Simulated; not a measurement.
# What r²SCAN and PBE0 cost for CH2F2Ge

CH2F2Ge (SMILES F[CH2][Ge][F]) has 6 atoms, and is taken here as neutral and with spin multiplicity 3, which need not be its ground state. A run at the PBE0/def2-TZVPD level (189 basis functions) finished in 21 s, on 1 thread of an Arm Neoverse N1.

Neighbour distances: Ge–F 1.80 Å, Ge–C 2.02 Å, C–F 1.39 Å, C–H 1.10 Å. Single point, computed with an electronic-structure code. Settings: def2-TZVPD (189 functions); unrestricted. PBE0 took 21 s on 1 thread of an Arm Neoverse N1. Result: energy −2315.53297 hartree.

Another geometry was used too. Neighbour distances: Ge–F 1.81 Å, Ge–C 2.07 Å, C–F 1.40 Å, C–H 1.10 Å. Single point, run with an electronic-structure code. Settings: def2-SVP (84 functions); unrestricted; no search from other starts. r²SCAN-D4 took 7.2 s on 1 thread of an Arm Neoverse N1. Result: energy −2315.35621 hartree.

The PBE0/def2-TZVPD run was launched with `dft run input.yaml --threads 1 --pin off --max-ram 2610MiB --events-out events.jsonl --progress --plain --runs-dir runs`.

Times are wall-clock times, each measured once on a host shared with other jobs, which makes it rough. The times of the program are those of a development build of December 2026. Unless noted, its times include a search for a lower state from other starts. Results belong to these settings; their convergence is not shown here.
